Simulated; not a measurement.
# C10H12RuSi: results and run times by method

C10H12RuSi has 24 atoms, and is taken here as neutral and with spin multiplicity 1. A run at the CCSD(T)/def2-SVP level (249 basis functions) took 7.5 s, on one NVIDIA H100 GPU and 2 threads of an AMD EPYC 7R13 (Zen 3), building on an earlier run. Every run below took under a minute.

Neighbour distances include: Ru–C 2.17 to 2.18 Å, Si–C 1.86 Å, C–C 1.43 to 1.45 Å, Si–H 1.49 to 1.50 Å. Single points, computed with an electronic-structure code. Settings: no search from other starts; core potential; started from an earlier run. Each one ran with one NVIDIA H100 GPU and 2 threads of an AMD EPYC 7R13 (Zen 3).

| Method | Basis | Energy (hartree) | Correlation energy (hartree) | HOMO–LUMO gap (eV) | Dipole (D) | Wall time | Notes |
| --- | --- | --- | --- | --- | --- | --- | --- |
| PBE-D4 | def2-TZVP (459 functions) | −772.30494 | – | 3.85 | – | 6.0 s | density fitting |
| B97M-V | def2-TZVP (459 functions) | −772.85177 | – | 4.52 | – | 8.0 s | density fitting |
| r²SCAN-D4 | def2-TZVP (459 functions) | −772.70391 | – | 4.26 | 1.29 | 10 s | density fitting; also forces |
| PBE0-D4 | def2-TZVP (459 functions) | −772.32895 | – | 6.34 | 1.23 | 7.0 s | density fitting; also forces |
| ωB97M-V | def2-TZVP (459 functions) | −772.63001 | – | 10.31 | – | 7.5 s | density fitting |
| ωB97X-V | def2-TZVP (459 functions) | −772.71368 | – | 10.82 | – | 8.5 s | density fitting |
| MP2 | def2-TZVP (459 functions) | −771.17098 | −2.31432 | – | – | 7.5 s | 15 frozen orbitals |
| RPA@PBE | def2-TZVP (459 functions) | −772.18441 | −3.46905 | – | – | 11 s | 15 frozen orbitals |
| CCSD(T) | def2-SVP (249 functions) | −770.34619 | −2.03377 | – | – | 7.5 s | 15 frozen orbitals |

No ratio to PBE-D4/def2-TZVP is drawn for the higher levels, because of different settings or a start from an earlier run.

The CCSD(T)/def2-SVP run was launched with `dft run in.yaml --threads 2 --pin off --events-out ev --progress --plain --max-ram 32768MiB --backend cuda --devices 0, --max-vram 18GiB`.

Each time is the wall time of a single run on a host shared with other jobs, which makes it rough. Other jobs may have used the GPU too. The times of the program are those of a development build of December 2026. Results belong to these settings; their convergence is not shown here.
